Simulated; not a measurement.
# How long does CCSD(T) take for CH8ClSi3?

CH8ClSi3 (SMILES C1[SiH2][SiH2][Cl+][SiH2]1) has 13 atoms, and is taken here with a charge of +1 and with spin multiplicity 1. A run at the CCSD(T)/def2-SVP level (126 basis functions) finished in 5.1 s, on 2 threads of an Intel Xeon 6975P-C (Granite Rapids). Every run below took under ten seconds.

Neighbour distances include: Si–Cl 2.26 to 2.27 Å, Si–Si 2.37 Å, Si–C 1.86 to 1.91 Å, Si–H 1.47 to 1.48 Å. Single points, computed with an electronic-structure code. Each run used 2 threads of an Intel Xeon 6975P-C (Granite Rapids).

| Method | Basis | Energy (hartree) | Correlation energy (hartree) | HOMO–LUMO gap (eV) | Wall time | Notes |
| --- | --- | --- | --- | --- | --- | --- |
| PBE0 | def2-SVPD (183 functions) | −1370.37878 | – | 7.09 | 4.8 s | also forces |
| MP2 | def2-TZVPP (311 functions) | −1369.41093 | −0.71344 | – | 7.2 s | 21 frozen orbitals |
| CCSD(T) | def2-SVP (126 functions) | −1368.83606 | −0.65128 | – | 5.1 s | 21 frozen orbitals |

No ratio to PBE0/def2-SVPD is drawn for MP2/def2-TZVPP or CCSD(T)/def2-SVP, since the runs differ in settings.

Another geometry was used too. Neighbour distances include: Si–Cl 2.20 to 2.26 Å, Si–Si 2.36 Å, Si–C 1.89 to 1.94 Å, Si–H 1.45 to 1.47 Å. Single point, run with an electronic-structure code. Settings: def2-SVP (126 functions); no search from other starts. r²SCAN-D4 took 1.4 s on 2 threads of an Intel Xeon 6975P-C (Granite Rapids). Result: energy −1370.79474 hartree, HOMO–LUMO gap 5.85 eV.

The CCSD(T)/def2-SVP run was launched with `dft run input.yaml --threads 2 --pin off --max-ram 4350MiB --events-out events.jsonl --progress --plain --runs-dir runs`.

Each time is the wall time of a single run on a shared host, where other jobs can slow it. The times of the program are those of a development build of December 2026. Unless noted, its times include a search for a lower state from other starts. The results hold for the settings shown, and need not be converged.
